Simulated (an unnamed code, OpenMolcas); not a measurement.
# How long does TPSSh take for C3H8O?

C3H8O (SMILES CCCO) has 12 atoms, and is taken here as neutral and with spin multiplicity 3, which need not be its ground state. A run at the TPSSh/aug-pcseg-1 level (164 basis functions) took 2.2 min in OpenMolcas, on 1 thread of an Arm Neoverse V1.

Neighbour distances: C–O 1.41 Å, C–C 1.52 Å, O–H 0.96 Å, C–H 1.09 to 1.10 Å. Single point, computed with OpenMolcas 26.06. Settings: aug-pcseg-1 (164 functions); unrestricted; RICD fitting. TPSSh took 2.2 min on 1 thread of an Arm Neoverse V1. Result: energy −194.10207 hartree, dipole 6.48 D.

Another geometry was used too. Neighbour distances: C–O 1.41 Å, C–C 1.52 to 1.53 Å, O–H 0.96 Å, C–H 1.09 to 1.10 Å. Single point, computed with the unnamed code. Settings: def2-SVP (96 functions); unrestricted; no search from other starts. r²SCAN-D4 result: energy −193.82810 hartree.

The TPSSh/aug-pcseg-1 run was launched with `pymolcas job.input > job.log`.

Each time is the wall time of a single run on a host shared with other jobs, which makes it rough. The unnamed code was a development build of December 2026. The results hold for the settings shown, and need not be converged.
